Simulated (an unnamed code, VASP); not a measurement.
# Sn3SbAs3 at 2 levels of theory: results, times and hardware

The system is a crystal of composition Sn3SbAs3. A relaxation of cell and atoms at the r²SCAN+rVV10 level (7 atoms, 6×6×4 k mesh) needed 5.4 min in the unnamed code, on 4 threads of an Arm Neoverse V2.

Starting cell: 7 atoms, space group Cm, edges of 6.997, 6.997 and 7.162 Å, angles of 102.6°, 102.6° and 35.2°, 28.10 Å³ per atom. Relaxation of cell and atoms, run with the unnamed code. Settings: plane waves to 500 eV with PAW; a 6×6×4 k mesh; no spin polarisation. r²SCAN+rVV10 took 5.4 min on 4 threads of an Arm Neoverse V2. Result: relaxed volume 29.84 Å³/atom, no gap.

The cell is the same as at the start above. Single point with forces and stress, run with VASP 6.6.1. Settings: plane waves to 500 eV with PAW (As, Sb, Sn_d); a 6×6×4 k mesh; no spin polarisation; PBEsol, with 1 MPI rank on an Intel Xeon. Result: no gap, pressure 0.1 GPa, largest force 0.019 eV/Å.

The r²SCAN+rVV10 run was launched with `dft run input.yaml --threads 4 --pin off --max-ram 4608MiB --backend cpu --events-out ev --progress --plain --runs-dir out`.

Each time is the wall time of a single run on a host shared with other jobs, which makes it rough. The times of the unnamed code are those of a development build of December 2026. Results belong to these settings; their convergence is not shown here.
